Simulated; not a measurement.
What HSE06 and PBE0 cost for C2HF3Ti

C2HF3Ti has 7 atoms, and is taken here with a charge of −1 and with spin multiplicity 2. A run at the PBE0/def2-TZVPD level (251 basis functions) needed 26 s, on 2 threads of an Intel Xeon 6975P-C (Granite Rapids).

Neighbour distances: Ti–F 1.74 Å, Ti–C 2.01 Å, C–C 1.21 Å, C–H 1.07 Å. Single point, run with an electronic-structure code. Settings: def2-SVP (106 functions); unrestricted. HSE06-D3(BJ)-ATM took 14 s on 4 threads of an Arm Neoverse V2. Result: energy −1224.98888 hartree.

Another geometry was used too. Neighbour distances: Ti–F 1.72 Å, Ti–C 2.00 Å, C–C 1.22 Å, C–H 1.08 Å. Single point, computed with an electronic-structure code. Settings: def2-TZVPD (251 functions); unrestricted; no search from other starts. PBE0 took 26 s on 2 threads of an Intel Xeon 6975P-C (Granite Rapids). Result: energy −1225.58953 hartree.

The PBE0/def2-TZVPD run was launched with:
    dft run input.yaml --threads 2 --pin off --max-ram 5220MiB --events-out events.jsonl --progress --plain --runs-dir runs

Times are wall-clock times, each measured once on a host shared with other jobs, which makes it rough. The times of the program are those of a development build of December 2026. Unless noted, its times include a search for a lower state from other starts. Results belong to these settings; their convergence is not shown here.
